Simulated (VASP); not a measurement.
# The cost of calculations on Ba2ZrSnO6

The system is an interface cell of composition Ba2ZrSnO6. A run at the HSE06 level (10 atoms, 4×4×1 k mesh) needed 8.4 min in VASP, with 4 MPI ranks on an Intel Xeon Platinum 8375C (Ice Lake). Every run below took under ten minutes.

Cell: 10 atoms, edges of 4.181, 4.181 and 8.236 Å, angles of 90°. Single points with forces and stress, run with VASP 6.6.1. Settings: plane waves to 520 eV with PAW (Ba_sv, O, Sn_d, Zr_sv); no spin polarisation.

| Method | k mesh | Gap (eV) | Largest force (eV/Å) | Wall time | Hardware | Notes |
| --- | --- | --- | --- | --- | --- | --- |
| PBEsol | 5×5×2 | 2.42 | 0.021 | 94 s | 1 MPI rank, AMD EPYC 7R13 (Zen 3) | also fields on a grid |
| HSE06 | 4×4×1 | 3.88 | 0.245 | 8.4 min | 4 MPI ranks, Intel Xeon Platinum 8375C (Ice Lake) | PRECFOCK = Fast |

No ratio is drawn from the two times, since the runs differ in hardware and settings. The time of HSE06 includes a first step with PBE, which took 20 s. A busy host probably lengthened the run of PBEsol.

Each step of the HSE06 run was launched with `mpirun -np 4 vasp_std > vasp.out`.

Each time is the wall time of a single run on a shared host, where other jobs can slow it. Gaps lie between the cell's highest filled and lowest empty level on the k mesh. The 4×4×1 mesh is coarse, and a denser one would cost more. The results hold for the settings shown, and need not be converged.
